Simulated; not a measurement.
# What HF and r²SCAN cost for CH3ClSi3

CH3ClSi3 has 8 atoms, and is taken here as neutral and with spin multiplicity 1. A run at the r²SCAN-D4/def2-SVP level (101 basis functions) took 2.0 s, on 2 threads of an Arm Neoverse V1. Every run below took under ten seconds.

Neighbour distances include: Si–Cl 2.15 Å, Si–Si 2.25 to 2.39 Å, Si–C 1.92 to 1.95 Å, Si–H 1.49 Å. Single points, run with an electronic-structure code. Each one ran with 2 threads of an Arm Neoverse V1.

| Method | Basis | Energy (hartree) | Wall time | Notes |
| --- | --- | --- | --- | --- |
| r²SCAN-D4 | def2-SVP (101 functions) | −1367.96531 | 2.0 s | no search from other starts |
| HF | STO-3G (44 functions) | −1350.45689 | 0.28 s |  |

No cost ratio is given, since the runs differ in settings.

The r²SCAN-D4/def2-SVP run was launched with `dft run input.yaml --threads 2 --pin off --max-ram 4350MiB --events-out events.jsonl --progress --plain --runs-dir runs`.

Each time is the wall time of a single run on a shared host, where other jobs can slow it. The program was a development build of December 2026, and later builds may differ in speed. Unless noted, its times include a search for a lower state from other starts. The results hold for the settings shown, and need not be converged.
